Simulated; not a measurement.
The cost of calculations on Si8H15

Si8H15 has 23 atoms, and is taken here as neutral and with spin multiplicity 2. A run at the MP2/def2-SVP level (219 basis functions) needed 10 s, on 4 threads of an Arm Neoverse V2, building on an earlier run. Every run below took under a minute.

Neighbour distances: Si–Si 2.34 to 2.36 Å, Si–H 1.51 Å. Single points, computed with an electronic-structure code. Settings: unrestricted; no search from other starts. Each run used 4 threads of an Arm Neoverse V2.

Method     Basis                      Energy (hartree)  Correlation energy (hartree)  Wall time  Notes
PBE-D4     def2-TZVP (386 functions)  −2323.82430       –                             17 s       started from an earlier run
r²SCAN-D4  def2-TZVP (386 functions)  −2324.80339       –                             39 s       started from an earlier run
HF         6-31G (134 functions)      −2319.73456       –                             3.3 s
B3LYP-D4   6-31G (134 functions)      −2324.81816       –                             7.5 s
BHLYP-D4   def2-TZVP (386 functions)  −2325.03894       –                             38 s       started from an earlier run
PBE0-D4    def2-TZVP (386 functions)  −2324.06116       –                             36 s       started from an earlier run
MP2        def2-SVP (219 functions)   −2320.20850       −0.77739                      10 s       40 frozen orbitals; started from an earlier run

At the same numerical settings on the same kind of machine, B3LYP-D4/6-31G took about 2.3 times as long as HF/6-31G. No ratio to HF/6-31G is drawn for BHLYP-D4/def2-TZVP, PBE0-D4/def2-TZVP or MP2/def2-SVP, since the runs differ in settings.

The MP2/def2-SVP run was launched with:
    dft run in.yaml --threads 4 --pin off --events-out ev --progress --plain --max-ram 6963MiB

Each time is the wall time of a single run on a host shared with other jobs, which makes it rough. The program was a development build of December 2026, and later builds may differ in speed. Results belong to these settings; their convergence is not shown here.
